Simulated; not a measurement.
# What PBE and CCSD(T) cost for GaSiH

GaSiH has 3 atoms, and is taken here with a charge of +1 and with spin multiplicity 4, which need not be its ground state. A run at the CCSD(T)/def2-QZVPP level (189 basis functions) needed 48 s, on 1 thread of an Arm Neoverse V1.

Neighbour distances: Ga–Si 2.30 Å, Ga–H 1.58 Å. Single points, run with an electronic-structure code. Settings: def2-QZVPP (189 functions). Hardware for each run: 1 thread of an Arm Neoverse V1.

| Method | Energy (hartree) | Correlation energy (hartree) | Wall time | Notes |
| --- | --- | --- | --- | --- |
| BLYP | −2214.68542 | – | 7.0 s | unrestricted |
| PBE | −2214.16952 | – | 6.0 s | unrestricted |
| B97M-V | −2214.15745 | – | 20 s | unrestricted |
| r²SCAN | −2214.56581 | – | 15 s | unrestricted |
| HF | −2212.47667 | – | 9.0 s | unrestricted |
| B3LYP | −2214.67061 | – | 11 s | unrestricted |
| PBE0 | −2214.22779 | – | 9.5 s | unrestricted |
| ωB97M-V | −2214.46752 | – | 28 s | unrestricted |
| B2PLYP | −2214.06417 | – | 16 s | 19 frozen orbitals; unrestricted |
| CCSD(T) | −2212.62039 | −0.14557 | 48 s | 19 frozen orbitals; restricted open-shell |

No ratio to PBE is drawn for the higher levels, because of different settings or searches for a lower state. The T1 diagnostic reaches 0.045, so coupled cluster is less dependable here than usual.

The CCSD(T) run was launched with `dft run in.yaml --threads 1 --pin off --events-out ev --progress --plain --max-ram 2393MiB`.

Each time is the wall time of a single run on a host shared with other jobs, which makes it rough. The times of the program are those of a development build of December 2026. Unless noted, its times include a search for a lower state from other starts. The results hold for the settings shown, and need not be converged.
